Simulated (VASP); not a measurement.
# What PBE and r²SCAN cost for I

The system is a crystal of composition I. A relaxation of cell and atoms at the r²SCAN level (3 atoms, 6×6×4 k mesh) took 33 min in VASP, with 1 MPI rank on an Intel Xeon 6975P-C (Granite Rapids).

Starting cell: 3 atoms, space group P3_121, edges of 5.187, 5.187 and 5.885 Å, angles of 90°, 90° and 120°, 45.70 Å³ per atom. Relaxations of cell and atoms, computed with VASP 6.6.1. Settings: plane waves to 600 eV with PAW (I); a 6×6×4 k mesh; no spin polarisation.

| Method | Relaxed volume (Å³/atom) | Gap (eV) | Wall time | Hardware |
| --- | --- | --- | --- | --- |
| PBE | 65.14 | none | 10 min | 1 MPI rank, Intel Xeon Platinum 8488C (Sapphire Rapids) |
| PBEsol | 42.68 | none | 27 min | 1 MPI rank, virtual AMD Turin |
| r²SCAN | 47.68 | none | 33 min | 1 MPI rank, Intel Xeon 6975P-C (Granite Rapids) |

No ratio to PBE is drawn for r²SCAN, since the runs differ in hardware. The cell relaxes to 47.68 Å³ per atom with r²SCAN, against 65.14 with PBE. The time of r²SCAN includes a first step with PBE, which took 22 s. A busy host probably lengthened the run of PBEsol.

Each step of the r²SCAN run was launched with `mpirun -np 1 vasp_std > vasp.out`.

Times are wall-clock times, each measured once on a shared host, where other jobs can slow it. Results belong to these settings; their convergence is not shown here.
